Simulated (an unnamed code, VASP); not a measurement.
# How long does r²SCAN take for Rb2BaO2?

The system is a crystal of composition Rb2BaO2. A relaxation of cell and atoms at the r²SCAN+rVV10 level (10 atoms, 6×6×6 k mesh) took 2.7 min in the unnamed code, on 4 threads of an Arm Neoverse V1.

Starting cell: 10 atoms, space group Ibam, edges of 7.342 Å, angles of 125.6°, 84.4° and 121°, 26.39 Å³ per atom. Relaxation of cell and atoms, computed with the unnamed code. Settings: plane waves to 500 eV with PAW; a 6×6×6 k mesh; no spin polarisation. r²SCAN+rVV10 took 2.7 min on 4 threads of an Arm Neoverse V1. Result: relaxed volume 26.30 Å³/atom, gap 1.62 eV.

The cell is the same as at the start above. Single point with forces and stress, computed with VASP 6.6.1. Settings: plane waves to 600 eV with PAW (Ba_sv, O, Rb_sv); a 4×4×4 k mesh; no spin polarisation; PBEsol. Result: gap 1.12 eV, pressure 0.8 GPa, largest force 0.242 eV/Å.

The r²SCAN+rVV10 run was launched with `dft run input.yaml --threads 4 --pin off --max-ram 4608MiB --backend cpu --events-out ev --progress --plain --runs-dir out`.

Each time is the wall time of a single run on a host shared with other jobs, which makes it rough. The unnamed code was a development build of December 2026, and later builds may differ in speed. Gaps are read on the k mesh, which can miss the band edges. Results belong to these settings; their convergence is not shown here.
